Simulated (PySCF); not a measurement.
# C2H11NSi2: results and run times by method

C2H11NSi2 (SMILES CC[N+]([SiH3])[SiH3]) has 16 atoms, and is taken here with a charge of +1 and with spin multiplicity 2. A run at the B3LYP-D3(BJ)/def2-TZVP level (233 basis functions) took 79 s in PySCF, on 1 thread of an Intel Xeon at 2.5 GHz.

Neighbour distances include: Si–N 1.78 Å, C–N 1.42 Å, C–C 1.54 Å, Si–H 1.45 to 1.47 Å. Single points, run with PySCF 2.14.0 (with in-house routines). Settings: def2-TZVP (233 functions); unrestricted; density fitting. Each run used 1 thread of an Intel Xeon at 2.5 GHz.
- B3LYP-D3(BJ): 79 s; energy −716.43219 hartree
- TPSSh: 3.9 min; energy −716.41610 hartree

No cost ratio is given, since the runs differ in settings.

Times are wall-clock times, each measured once on a host shared with other jobs, which makes it rough. Results belong to these settings; their convergence is not shown here.
